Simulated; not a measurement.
# What PBE and CCSDT(Q) cost for CuB

CuB has 2 atoms, and is taken here with a charge of +1 and with spin multiplicity 4, which need not be its ground state. A run at the CCSDT(Q)/def2-TZVPP level (95 basis functions) needed 51 s, on one NVIDIA H100 GPU and 2 threads of an AMD EPYC 7R13 (Zen 3). Every run below took under a minute.

Neighbour distances: Cu–B 1.89 Å. Single points, computed with an electronic-structure code. Settings: def2-TZVPP (95 functions); unrestricted.

| Method | Energy (hartree) | Correlation energy (hartree) | Wall time | Hardware | Notes |
| --- | --- | --- | --- | --- | --- |
| PBE | −1664.54036 | – | 3.3 s | 1 × NVIDIA H100 + 2 threads, AMD EPYC 7R13 (Zen 3) |  |
| r²SCAN | −1664.80286 | – | 3.9 s | 1 × NVIDIA H100 + 2 threads, AMD EPYC 7R13 (Zen 3) | also forces |
| HF | −1663.18942 | – | 11 s | 1 thread, AMD EPYC 7R13 (Zen 3) |  |
| B3LYP | −1664.87365 | – | 1.8 s | 1 × NVIDIA H100 + 2 threads, AMD EPYC 7R13 (Zen 3) |  |
| r²SCAN0 | −1664.75145 | – | 4.5 s | 1 × NVIDIA H100 + 2 threads, AMD EPYC 7R13 (Zen 3) |  |
| ωB97M-V | −1664.71551 | – | 3.8 s | 1 × NVIDIA H100 + 2 threads, AMD EPYC 7R13 (Zen 3) | also forces |
| B2PLYP | −1664.50649 | – | 3.9 s | 1 × NVIDIA H100 + 2 threads, AMD EPYC 7R13 (Zen 3) | 10 frozen orbitals |
| RPA@PBE | −1663.79889 | −0.69405 | 7.5 s | 1 × NVIDIA H100 + 2 threads, AMD EPYC 7R13 (Zen 3) | 10 frozen orbitals |
| CCSDT(Q) | −1663.63072 | −0.44129 | 51 s | 1 × NVIDIA H100 + 2 threads, AMD EPYC 7R13 (Zen 3) | 10 frozen orbitals |

No ratio to PBE is drawn for the higher levels, because of different settings or searches for a lower state. The T1 diagnostic reaches 0.083, so coupled cluster is less dependable here than usual.

The CCSDT(Q) run was launched with `dft run in.yaml --threads 2 --pin off --events-out ev --progress --plain --max-ram 15360MiB --backend cuda --devices 0, --max-vram 18GiB`.

Each time is the wall time of a single run on a host shared with other jobs, which makes it rough. Other jobs may have used the GPU too. The times of the program are those of a development build of December 2026. Unless noted, its times include a search for a lower state from other starts. Results belong to these settings; their convergence is not shown here.
